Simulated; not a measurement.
# C9H12: results and run times by method

C9H12 (SMILES Cc1cccc(C)c1C) has 21 atoms, and is taken here as neutral and with spin multiplicity 3, which need not be its ground state. A run at the B3LYP-D4/def2-TZVP level (351 basis functions) took 2.3 min, on 4 threads of an Intel Xeon Platinum 8259CL (Cascade Lake). Every run below took under five minutes.

Neighbour distances: C–C 1.39 to 1.51 Å, C–H 1.08 to 1.09 Å. Single point with forces, run with an electronic-structure code. Settings: def2-TZVP (351 functions); unrestricted. B3LYP-D4 took 2.3 min on 4 threads of an Intel Xeon Platinum 8259CL (Cascade Lake). Result: energy −350.20770 hartree, dipole 0.87 D.

Another geometry was used too. Neighbour distances: C–C 1.38 to 1.50 Å, C–H 1.08 to 1.09 Å. Single point, run with an electronic-structure code. Settings: def2-SVP (186 functions); unrestricted; no search from other starts. r²SCAN-D4 took 11 s on 4 threads of an Arm Neoverse V1. Result: energy −349.57858 hartree.

The B3LYP-D4/def2-TZVP run was launched with `dft run input.yaml --threads 4 --pin off --max-ram 11264MiB --backend cpu --events-out ev --progress --plain --runs-dir out`.

Each time is the wall time of a single run on a host shared with other jobs, which makes it rough. The times of the program are those of a development build of December 2026. Unless noted, its times include a search for a lower state from other starts. The results hold for the settings shown, and need not be converged.
